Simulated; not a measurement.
# Timings for KCaCl3: PBE and r²SCAN

The system is a crystal of composition KCaCl3. A run at the r²SCAN level (10 atoms, 6×6×4 k mesh) finished in 3.0 min, on 2 threads of an Intel Xeon at 2.5 GHz (Skylake/Cascade Lake).

Cell: 10 atoms, space group R-3, edges of 7.234, 7.234 and 8.027 Å, angles of 63.2°, 63.2° and 60°, 31.07 Å³ per atom. Single points with forces, stress, Bader charges and fields on a grid, run with an electronic-structure code. Settings: plane waves to 500 eV with PAW; a 6×6×4 k mesh; no spin polarisation. Each one ran with 2 threads of an Intel Xeon at 2.5 GHz (Skylake/Cascade Lake).
- PBE: 2.8 min; gap 5.62 eV, pressure 0.6 GPa, largest force 0.032 eV/Å
- r²SCAN: 3.0 min; gap 6.28 eV, pressure −0.1 GPa, largest force 0.036 eV/Å

No cost ratio is given, since the runs differ in settings. From PBE to r²SCAN the gap goes from 5.62 to 6.28 eV.

Starting cell: 10 atoms, space group R-3, edges of 7.954 Å, angles of 53.6°, 30.25 Å³ per atom. Relaxation of cell and atoms, run with an electronic-structure code. Settings: plane waves to 500 eV with PAW; a 4×4×4 k mesh; no spin polarisation. r²SCAN+rVV10 took 72 s on 4 threads of an Arm Neoverse V2. Result: relaxed volume 30.19 Å³/atom, gap 6.21 eV.

The r²SCAN run was launched with `dft run input.yaml --threads 2 --pin off --max-ram 4096MiB --backend cpu --events-out ev --progress --plain --runs-dir out`.

Times are wall-clock times, each measured once on a shared host, where other jobs can slow it. The times of the program are those of a development build of December 2026. Gaps are read on the k mesh, which can miss the band edges. The results hold for the settings shown, and need not be converged.
